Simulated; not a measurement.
# C2H3ClFNO: results and run times by method

C2H3ClFNO (SMILES N=C(O)C(F)Cl) has 9 atoms, and is taken here as neutral and with spin multiplicity 1. A geometry optimisation at the B3LYP-D4/cc-pVDZ level (103 basis functions) finished in 49 s, on 2 threads of an Intel Xeon Platinum 8375C (Ice Lake). Every run below took under a minute.

Neighbour distances at the start include: C–Cl 1.73 Å, C–F 1.41 Å, C–O 1.31 Å, C–N 1.31 Å. Geometry optimisations, computed with an electronic-structure code.
- BLYP-D4 (def2-SVP, 103 functions): 36 s on 2 threads of an Arm Neoverse N1; energy −767.58936 hartree, dipole 1.11 D
- B3LYP-D4 (cc-pVDZ, 103 functions; unrestricted): 49 s on 2 threads of an Intel Xeon Platinum 8375C (Ice Lake); energy −768.06624 hartree, dipole 1.27 D

No cost ratio is given, since the runs differ in hardware and settings.

The B3LYP-D4/cc-pVDZ run was launched with `dft run input.yaml --threads 2 --pin off --max-ram 3072MiB --backend cpu --events-out ev --progress --plain --runs-dir out`.

Times are wall-clock times, each measured once on a shared host, where other jobs can slow it. The program was a development build of December 2026, and later builds may differ in speed. Unless noted, its times include a search for a lower state from other starts. Results belong to these settings; their convergence is not shown here.
